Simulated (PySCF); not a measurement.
# Timings for C6H10BOP: mPW1PW91 and PBE0

C6H10BOP (SMILES [BH3-][P+]1(c2ccoc2)CC1) has 19 atoms, and is taken here as neutral and with spin multiplicity 1. An NMR calculation at the PBE0/pcSseg-1 level (210 basis functions) took 29 s in PySCF, on 1 thread of an Intel Xeon 6975P-C (Granite Rapids).

Neighbour distances include: C–P 1.79 to 1.82 Å, B–P 1.92 Å, C–O 1.34 to 1.35 Å, C–C 1.36 to 1.52 Å. NMR calculations, run with PySCF 2.14.0 (with in-house routines). Settings: pcSseg-1 (210 functions); density fitting. Each run used 1 thread of an Intel Xeon 6975P-C (Granite Rapids).
- PBE0 (continuum solvent, chloroform): 29 s; mean C shielding 91.3 ppm, mean H shielding 28.08 ppm, HOMO–LUMO gap 6.51 eV
- mPW1PW91: 28 s; mean C shielding 90.6 ppm, mean H shielding 28.23 ppm, HOMO–LUMO gap 6.51 eV

No cost ratio is given, since the runs differ in settings.

Each time is the wall time of a single run on a host shared with other jobs, which makes it rough. Results belong to these settings; their convergence is not shown here.
